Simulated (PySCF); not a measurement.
# The cost of calculations on C6H6FN

C6H6FN (SMILES C#CF.c1cc[nH]c1) has 14 atoms, and is taken here as neutral and with spin multiplicity 1. An NMR calculation at the PBE0/pcSseg-1 level (166 basis functions) finished in 45 s in PySCF, on 1 thread of an Arm Neoverse N1. Every run below took under a minute.

Neighbour distances include: C–F 1.29 Å, C–N 1.36 Å, C–C 1.19 to 1.41 Å, N–H 1.01 Å. No bond of normal length joins C4H5N and C2HF, which come within 2.51 Å. NMR calculations with field gradients, computed with PySCF 2.14.0 (with in-house routines). Settings: pcSseg-1 (166 functions); density fitting. Each run used 1 thread of an Arm Neoverse N1.

| Method | Mean C shielding (ppm) | Mean H shielding (ppm) | HOMO–LUMO gap (eV) | Wall time | Notes |
| --- | --- | --- | --- | --- | --- |
| PBE0 | 89.2 | 26.03 | 7.29 | 45 s |  |
| ωB97X-D | 88.1 | 25.99 | 10.90 | 56 s | continuum solvent, benzene |

No cost ratio is given, since the runs differ in settings.

Times are wall-clock times, each measured once on a host shared with other jobs, which makes it rough. Results belong to these settings; their convergence is not shown here.
